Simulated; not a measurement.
# How long does r²SCAN take for YbC?

The system is a crystal of composition YbC. A run at the r²SCAN level (2 atoms, 12×12×10 k mesh) took 51 s, on 2 threads of an Arm Neoverse V2. Every run below took under five minutes.

Cell: 2 atoms, space group P-6m2, edges of 3.430, 3.430 and 3.098 Å, angles of 90°, 90° and 120°, 15.79 Å³ per atom. Single points with forces and stress, computed with an electronic-structure code. Settings: a 12×12×10 k mesh. Each one ran with 2 threads of an Arm Neoverse V2.

| Method | Basis | Gap (eV) | Pressure (GPa) | Net moment (μB) | Wall time | Notes |
| --- | --- | --- | --- | --- | --- | --- |
| PBE | PAW, 420 eV | none | 0.0 | – | 3.3 s | no spin polarisation |
| r²SCAN | PAW, 500 eV | none | −1.0 | 1.27 | 51 s | spin-polarised; also populations and fields on a grid |

No ratio is drawn from the two times, since the runs differ in settings.

Starting cell: 2 atoms, space group P-6m2, edges of 3.407, 3.407 and 3.129 Å, angles of 90°, 90° and 120°, 15.72 Å³ per atom. Relaxation at fixed volume, computed with an electronic-structure code. Further output: populations. Settings: plane waves to 500 eV with PAW; a 12×12×12 k mesh; spin-polarised. r²SCAN took 2.8 min on 2 threads of an Arm Neoverse V2. Result: no gap, net moment 1.45 μB.

The r²SCAN (single point) run was launched with `dft run input.yaml --threads 2 --pin off --max-ram 2662MiB --backend cpu --events-out ev --progress --plain --runs-dir out`.

Each time is the wall time of a single run on a shared host, where other jobs can slow it. The program was a development build of December 2026, and later builds may differ in speed. With spin, its times can include a search for a lower state. Results belong to these settings; their convergence is not shown here.
